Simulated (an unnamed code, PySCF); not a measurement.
What PBE and CCSD(T) cost for AlHOCl

AlHOCl (SMILES [O][AlH][Cl]) has 4 atoms, and is taken here as neutral and with spin multiplicity 2. A run at the CCSD(T)/cc-pVTZ level (112 basis functions) needed 1.8 min in the unnamed code, on 2 threads of an Arm Neoverse V1.

Neighbour distances: Al–Cl 2.08 Å, Al–O 1.73 Å, Al–H 1.57 Å. Single points, computed with the unnamed code. Settings: unrestricted.

Method    Basis                    Energy (hartree)  Correlation energy (hartree)  Wall time  Hardware                    Notes
PBE       STO-3G (24 functions)    −769.08041        –                             3.3 s      1 thread, Arm Neoverse V1
revPBE    STO-3G (24 functions)    −769.35559        –                             3.3 s      1 thread, Arm Neoverse V1
r²SCAN    STO-3G (24 functions)    −769.46237        –                             8.1 s      1 thread, Arm Neoverse V1
HF        STO-3G (24 functions)    −768.11483        –                             0.30 s     1 thread, Arm Neoverse V1
HSE06     STO-3G (24 functions)    −769.18782        –                             3.6 s      1 thread, Arm Neoverse V1
PBE0      STO-3G (24 functions)    −769.20379        –                             2.9 s      1 thread, Arm Neoverse V1
ωB97M-V   STO-3G (24 functions)    −769.58780        –                             37 s       1 thread, Arm Neoverse V1
B2PLYP    STO-3G (24 functions)    −769.13340        –                             3.3 s      1 thread, Arm Neoverse V1   11 frozen orbitals
MP2       STO-3G (24 functions)    −768.15983        −0.04500                      0.34 s     1 thread, Arm Neoverse V1   11 frozen orbitals
RPA@PBE   STO-3G (24 functions)    −768.22695        −0.14552                      4.2 s      1 thread, Arm Neoverse V1   11 frozen orbitals
CCSD(T)   STO-3G (24 functions)    −768.17860        −0.06377                      0.52 s     1 thread, Arm Neoverse V1   11 frozen orbitals
CCSD(T)   cc-pVTZ (112 functions)  −777.48939        −0.49673                      1.8 min    2 threads, Arm Neoverse V1  11 frozen orbitals
CCSDT     STO-3G (24 functions)    −768.17937        −0.06454                      1.6 s      1 thread, Arm Neoverse V1   11 frozen orbitals
CCSDT(Q)  STO-3G (24 functions)    −768.17947        −0.06464                      2.0 s      1 thread, Arm Neoverse V1   11 frozen orbitals
CCSDTQ    STO-3G (24 functions)    −768.17939        −0.06455                      89 s       1 thread, Arm Neoverse V1   11 frozen orbitals
full CI   STO-3G (24 functions)    −768.17937        –                             11 s       1 thread, Arm Neoverse V1   11 frozen orbitals

No ratio to PBE/STO-3G is drawn for the higher levels, because of different hardware or settings or searches for a lower state. CCSDTQ/STO-3G lies 0.79 millihartree below CCSD(T)/STO-3G.

The geometry is the same as above. Single points, run with PySCF 2.14.0. Settings: STO-3G (24 functions); unrestricted. Hardware for each run: 1 thread of an Intel Xeon Platinum 8375C (Ice Lake).

Method   Energy (hartree)  Correlation energy (hartree)  Dipole (D)  Notes
PBE      −769.08041        –                             2.26
r²SCAN   −769.46234        –                             2.30
PBE0     −769.20379        –                             2.38
B2PLYP   −769.13340        –                             –           11 frozen orbitals
MP2      −768.15983        −0.04500                      –           11 frozen orbitals
CISD     −768.17475        −0.05991                      –           11 frozen orbitals
CCSD(T)  −768.17860        −0.06377                      –           11 frozen orbitals
CCSDT    −768.17937        −0.06454                      –           11 frozen orbitals

CCSDT lies 0.77 millihartree below CCSD(T).

The CCSD(T)/cc-pVTZ run was launched with:
    dft run input.yaml --threads 2 --pin off --max-ram 5400MiB --backend cpu --events-out ev --progress --plain --runs-dir out

Times are wall-clock times, each measured once on a shared host, where other jobs can slow it. The times of the unnamed code are those of a development build of December 2026. Unless noted, its times include a search for a lower state from other starts. Results belong to these settings; their convergence is not shown here.
